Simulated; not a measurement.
# C2H5Br3Ge: results and run times by method

C2H5Br3Ge has 11 atoms, and is taken here as neutral and with spin multiplicity 3, which need not be its ground state. A run at the PBE0-D4/def2-TZVP level (284 basis functions) finished in 9.0 s, on one NVIDIA H100 GPU and 2 threads of an AMD EPYC 7R13 (Zen 3). Every run below took under ten seconds.

Neighbour distances: Ge–Br 2.32 to 2.33 Å, Ge–C 1.97 Å, C–C 1.53 Å, C–H 1.11 Å. Single points, run with an electronic-structure code. Settings: def2-TZVP (284 functions); unrestricted; no search from other starts. Each one ran with one NVIDIA H100 GPU and 2 threads of an AMD EPYC 7R13 (Zen 3).
- PBE-D4 (started from an earlier run): 3.3 s; energy −9877.14596 hartree
- r²SCAN-D4 (started from an earlier run): 5.5 s; energy −9878.61243 hartree
- PBE0-D4: 9.0 s; energy −9877.46028 hartree

No ratio to PBE-D4 is drawn for r²SCAN-D4 or PBE0-D4, because of different settings or a start from an earlier run.

The PBE0-D4 run was launched with `dft run in.yaml --threads 2 --pin off --events-out ev --progress --plain --max-ram 22528MiB --backend cuda --devices 0, --max-vram 18GiB`.

Each time is the wall time of a single run on a host shared with other jobs, which makes it rough. Other jobs may have used the GPU too. The times of the program are those of a development build of December 2026. Results belong to these settings; their convergence is not shown here.
